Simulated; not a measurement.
# How long does r²SCAN take for BSi2H6?

BSi2H6 (SMILES [BH3-][SiH]=[SiH2]) has 9 atoms, and is taken here with a charge of −1 and with spin multiplicity 1. A run at the r²SCAN-D4/def2-SVPD level (116 basis functions) finished in 1.1 s, on 2 threads of an Intel Xeon 6975P-C (Granite Rapids). Every run below took under ten seconds.

Neighbour distances: Si–Si 2.20 Å, B–Si 1.97 Å, Si–H 1.48 to 1.52 Å, B–H 1.22 to 1.23 Å. Single points, run with an electronic-structure code. Hardware for each run: 2 threads of an Intel Xeon 6975P-C (Granite Rapids).
- r²SCAN-D4 (def2-SVPD, 116 functions; no search from other starts): 1.1 s; energy −607.15668 hartree, HOMO–LUMO gap 2.45 eV
- HF (STO-3G, 29 functions): 0.10 s; energy −598.85714 hartree

No cost ratio is given, since the runs differ in settings.

The r²SCAN-D4/def2-SVPD run was launched with `dft run input.yaml --threads 2 --pin off --max-ram 4350MiB --events-out events.jsonl --progress --plain --runs-dir runs`.

Times are wall-clock times, each measured once on a host shared with other jobs, which makes it rough. The times of the program are those of a development build of December 2026. Unless noted, its times include a search for a lower state from other starts. The results hold for the settings shown, and need not be converged.
